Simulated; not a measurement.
# What LDA and CCSD(T) cost for CH6BInOSi

CH6BInOSi has 11 atoms, and is taken here as neutral and with spin multiplicity 1. A run at the CCSD(T)/def2-TZVPP level (269 basis functions) finished in 14 s, on one NVIDIA H100 GPU and 2 threads of an AMD EPYC 7R13 (Zen 3).

Neighbour distances include: In–O 2.40 Å, In–C 2.69 Å, In–B 2.27 Å, Si–C 1.93 Å. Single points, computed with an electronic-structure code. Settings: core potential.

| Method | Basis | Energy (hartree) | Correlation energy (hartree) | HOMO–LUMO gap (eV) | Dipole (D) | Wall time | Hardware | Notes |
| --- | --- | --- | --- | --- | --- | --- | --- | --- |
| LDA | def2-TZVPP (269 functions) | −618.75320 | – | 2.59 | – | 2.9 s | 2 threads, AMD EPYC 7R13 (Zen 3) |  |
| BLYP-D4 | def2-TZVPP (269 functions) | −621.37477 | – | 2.70 | – | 6.0 s | 2 threads, AMD EPYC 7R13 (Zen 3) |  |
| B97M-V | def2-TZVPP (269 functions) | −621.36137 | – | 3.13 | – | 14 s | 2 threads, AMD EPYC 7R13 (Zen 3) |  |
| r²SCAN-D4 | def2-TZVPP (269 functions) | −621.41043 | – | 3.09 | 1.35 | 10 s | 2 threads, AMD EPYC 7R13 (Zen 3) | also forces |
| HSE06-D4 | def2-TZVPP (269 functions) | −621.14347 | – | 4.02 | – | 6.5 s | 2 threads, AMD EPYC 7R13 (Zen 3) |  |
| PBE0-D4 | def2-TZVPP (269 functions) | −621.15955 | – | 4.77 | – | 6.5 s | 2 threads, AMD EPYC 7R13 (Zen 3) |  |
| r²SCANh-D4 | def2-TZVPP (269 functions) | −621.38600 | – | 3.91 | – | 10 s | 2 threads, AMD EPYC 7R13 (Zen 3) |  |
| PBE-QIDH | def2-TZVPP (269 functions) | −620.83471 | – | – | – | 14 s | 2 threads, AMD EPYC 7R13 (Zen 3) | 12 frozen orbitals |
| MP2 | def2-QZVPP (503 functions) | −620.23477 | −1.14973 | – | – | 11 s | 1 × NVIDIA H100 + 2 threads, AMD EPYC 7R13 (Zen 3) | 12 frozen orbitals |
| RPA@PBE | def2-TZVPP (269 functions) | −620.47780 | −1.48901 | – | – | 12 s | 2 threads, AMD EPYC 7R13 (Zen 3) | 12 frozen orbitals |
| CCSD(T) | def2-TZVPP (269 functions) | −620.05846 | −0.99016 | – | – | 14 s | 1 × NVIDIA H100 + 2 threads, AMD EPYC 7R13 (Zen 3) | 12 frozen orbitals |

At the same numerical settings on the same kind of machine, PBE0-D4/def2-TZVPP took about 2.2 times as long as LDA/def2-TZVPP, PBE-QIDH/def2-TZVPP about 4.6 times and RPA@PBE/def2-TZVPP about 3.9 times. No ratio to LDA/def2-TZVPP is drawn for r²SCAN-D4/def2-TZVPP, MP2/def2-QZVPP or CCSD(T)/def2-TZVPP, since the runs differ in hardware or settings.

The CCSD(T)/def2-TZVPP run was launched with `dft run in.yaml --threads 2 --pin off --events-out ev --progress --plain --max-ram 32768MiB --backend cuda --devices 0, --max-vram 18GiB`.

Each time is the wall time of a single run on a host shared with other jobs, which makes it rough. Other jobs may have used the GPU too. The program was a development build of December 2026, and later builds may differ in speed. Unless noted, its times include a search for a lower state from other starts. The results hold for the settings shown, and need not be converged.
